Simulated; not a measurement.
# Timings for C2H2OSn: HF and r²SCAN

C2H2OSn has 6 atoms, and is taken here as neutral and with spin multiplicity 1. A run at the r²SCAN-D4/def2-SVP level (78 basis functions) needed 1.1 s, on 2 threads of an Intel Xeon at 2.7 GHz. Every run below took under ten seconds.

Neighbour distances: Sn–O 1.81 Å, C–C 1.20 Å, C–H 1.05 Å. No bond of normal length joins C2H2 and SnO, which come within 3.21 Å. Single points, computed with an electronic-structure code. Each run used 2 threads of an Intel Xeon at 2.7 GHz.
- r²SCAN-D4 (def2-SVP, 78 functions; no search from other starts; core potential): 1.1 s; energy −366.70571 hartree
- HF (STO-3G, 44 functions): 0.57 s; energy −6112.89885 hartree

No ratio is drawn from the two times, since the runs differ in settings.

The r²SCAN-D4/def2-SVP run was launched with `dft run input.yaml --threads 2 --pin off --max-ram 4350MiB --events-out events.jsonl --progress --plain --runs-dir runs`.

Each time is the wall time of a single run on a host shared with other jobs, which makes it rough. The times of the program are those of a development build of December 2026. Unless noted, its times include a search for a lower state from other starts. Results belong to these settings; their convergence is not shown here.
